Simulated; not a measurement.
# How long does CCSD(T) take for C4H5Cl3O?

C4H5Cl3O (SMILES CC(C=O)C(Cl)(Cl)Cl) has 13 atoms, and is taken here as neutral and with spin multiplicity 1. A run at the CCSD(T)/def2-SVP level (149 basis functions) took 35 s, on 4 threads of an Arm Neoverse V1. Every run below took under a minute.

Neighbour distances: C–Cl 1.79 to 1.80 Å, C–O 1.20 Å, C–C 1.53 to 1.54 Å, C–H 1.10 to 1.12 Å. Single points, run with an electronic-structure code. Each one ran with 4 threads of an Arm Neoverse V1.

| Method | Basis | Energy (hartree) | Correlation energy (hartree) | Wall time | Notes |
| --- | --- | --- | --- | --- | --- |
| MP2 | def2-TZVPP (351 functions) | −1609.30797 | −1.47329 | 12 s | 20 frozen orbitals |
| CCSD(T) | def2-SVP (149 functions) | −1608.34460 | −1.24700 | 35 s | 20 frozen orbitals |

No cost ratio is given, since the runs differ in settings.

Another geometry was used too. Neighbour distances: C–Cl 1.78 to 1.79 Å, C–O 1.19 Å, C–C 1.52 to 1.53 Å, C–H 1.09 to 1.10 Å. Single point, computed with an electronic-structure code. Settings: def2-SVP (149 functions); no search from other starts. r²SCAN-D4 took 2.5 s on 4 threads of an Arm Neoverse V1. Result: energy −1610.42101 hartree.

The CCSD(T)/def2-SVP run was launched with `dft run input.yaml --threads 4 --pin off --max-ram 7830MiB --events-out events.jsonl --progress --plain --runs-dir runs`.

Each time is the wall time of a single run on a shared host, where other jobs can slow it. The program was a development build of December 2026, and later builds may differ in speed. Unless noted, its times include a search for a lower state from other starts. The results hold for the settings shown, and need not be converged.
